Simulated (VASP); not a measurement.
# How long does r²SCAN take for In2BiN2?

The system is a crystal of composition In2BiN2. A run at the r²SCAN level (5 atoms, 9×9×9 k mesh) needed 15 min in VASP, with 1 MPI rank on an Intel Xeon (Emerald Rapids).

Starting cell: 5 atoms, space group I4/mmm, edges of 6.765 Å, angles of 142°, 142° and 54.8°, 23.31 Å³ per atom. Relaxation of cell and atoms, run with VASP 6.6.1. Settings: plane waves to 600 eV with PAW (Bi_d, In_d, N); a 12×12×12 k mesh; no spin polarisation. PBE took 39 min with 1 MPI rank on an AMD EPYC (Zen 5). Result: relaxed volume 23.32 Å³/atom, no gap.

Another cell: 5 atoms, space group I4/mmm, edges of 3.979, 3.979 and 7.221 Å, angles of 74°, 74° and 90°, 21.06 Å³ per atom. Single point with forces and stress, run with VASP 6.6.1. Settings: plane waves to 660 eV with PAW (Bi_d, In_d, N); a 9×9×9 k mesh; no spin polarisation. r²SCAN took 15 min with 1 MPI rank on an Intel Xeon (Emerald Rapids). Result: no gap, pressure −9.4 GPa, largest force 2.107 eV/Å.

The forces show that the atoms are well away from equilibrium. The time of r²SCAN includes a first step with PBE, which took 3.2 min.

Each step of the r²SCAN run was launched with `mpirun -np 1 vasp_std > vasp.out`.

Each time is the wall time of a single run on a host shared with other jobs, which makes it rough. The results hold for the settings shown, and need not be converged.
